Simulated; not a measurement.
# Timings for C2AlTe: r²SCAN, CCSD(T) and more

C2AlTe (SMILES [C-]#[C][Al+][Te-]) has 4 atoms, and is taken here with a charge of −1 and with spin multiplicity 1. A run at the CCSD(T)/def2-SVPD level (99 basis functions) took 7.2 s, on 1 thread of an Arm Neoverse V1. Every run below took under ten seconds.

Neighbour distances: Al–Te 2.38 Å, Al–C 1.82 Å, C–C 1.27 Å. Single points, computed with an electronic-structure code. Settings: core potential. Hardware for each run: 1 thread of an Arm Neoverse V1.
- PBE0 (def2-TZVPD, 176 functions; also forces): 8.1 s; energy −586.51540 hartree, HOMO–LUMO gap 4.78 eV
- MP2 (def2-TZVPPD, 181 functions; 11 frozen orbitals): 9.0 s; energy −585.51725 hartree, correlation energy −0.81732 hartree
- CCSD(T) (def2-SVPD, 99 functions; 11 frozen orbitals): 7.2 s; energy −584.99317 hartree, correlation energy −0.46904 hartree

No ratio to PBE0/def2-TZVPD is drawn for MP2/def2-TZVPPD or CCSD(T)/def2-SVPD, since the runs differ in settings.

Another geometry was used too. Neighbour distances: Al–Te 2.43 Å, Al–C 1.90 Å, C–C 1.26 Å. Single point, computed with an electronic-structure code. Settings: def2-SVPD (99 functions); no search from other starts; core potential. r²SCAN-D4 took 3.3 s on 1 thread of an Arm Neoverse V1. Result: energy −586.57224 hartree.

The CCSD(T)/def2-SVPD run was launched with `dft run input.yaml --threads 1 --pin off --max-ram 2610MiB --events-out events.jsonl --progress --plain --runs-dir runs`.

Each time is the wall time of a single run on a shared host, where other jobs can slow it. The program was a development build of December 2026, and later builds may differ in speed. Unless noted, its times include a search for a lower state from other starts. The results hold for the settings shown, and need not be converged.
